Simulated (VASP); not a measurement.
What PBE and r²SCAN cost for AmSb3

The system is a crystal of composition AmSb3. A run at the r²SCAN level (8 atoms, 8×8×4 k mesh) took 43 min in VASP, with 4 MPI ranks on an AMD EPYC 7R13 (Zen 3).

Cell: 8 atoms, space group Pm-3m, edges of 4.782, 4.782 and 9.564 Å, angles of 90°, 27.34 Å³ per atom. Single points with populations, computed with VASP 6.6.1. Settings: an 8×8×4 k mesh; spin-polarised.

Method  Basis                 Gap (eV)  Pressure (GPa)  Wall time  Hardware
PBE     PAW (Am, Sb), 500 eV  none      −0.5            27 min     4 MPI ranks, AMD EPYC 7R13 (Zen 3)
PBEsol  PAW (Am, Sb), 500 eV  none      −3.8            6.9 min    4 MPI ranks, Intel Xeon Platinum 8559C (Emerald Rapids)
r²SCAN  PAW (Am, Sb), 800 eV  none      −0.4            43 min     4 MPI ranks, AMD EPYC 7R13 (Zen 3)

No ratio to PBE is drawn for r²SCAN, since the runs differ in settings. The time of r²SCAN includes a first step with PBE, which took 22 min. A busy host probably lengthened the run of r²SCAN.

Each step of the r²SCAN run was launched with:
    mpirun -np 4 vasp_std > vasp.out

Each time is the wall time of a single run on a shared host, where other jobs can slow it. Some runs may not have reached the lowest state. The results hold for the settings shown, and need not be converged.
